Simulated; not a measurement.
N2H4O: results and run times by method

N2H4O (SMILES NON) has 7 atoms, and is taken here as neutral and with spin multiplicity 1. A run at the CCSD(T)/def2-TZVPP level (149 basis functions) took 32 s, on 1 thread of an Arm Neoverse V2. Every run below took under a minute.

Neighbour distances: N–O 1.40 Å, N–H 1.02 Å. Single points, computed with an electronic-structure code. Hardware for each run: 1 thread of an Arm Neoverse V2.

Method   Basis                       Energy (hartree)  Correlation energy (hartree)  HOMO–LUMO gap (eV)  Dipole (D)  Wall time  Notes
PBE0     def2-TZVPD (150 functions)  −186.88909        –                             7.66                1.35        3.0 s      also forces
CCSD(T)  def2-TZVPP (149 functions)  −186.75468        −0.71626                      –                   –           32 s       3 frozen orbitals

No cost ratio is given, since the runs differ in settings.

Another geometry was used too. Neighbour distances: N–O 1.42 Å, N–H 1.02 Å. Single point, computed with an electronic-structure code. Settings: def2-SVP (62 functions); no search from other starts. r²SCAN-D4 took 0.94 s on 1 thread of an Arm Neoverse V2. Result: energy −186.76098 hartree.

The CCSD(T)/def2-TZVPP run was launched with:
    dft run input.yaml --threads 1 --pin off --max-ram 2610MiB --events-out events.jsonl --progress --plain --runs-dir runs

Times are wall-clock times, each measured once on a shared host, where other jobs can slow it. The program was a development build of December 2026, and later builds may differ in speed. Unless noted, its times include a search for a lower state from other starts. The results hold for the settings shown, and need not be converged.
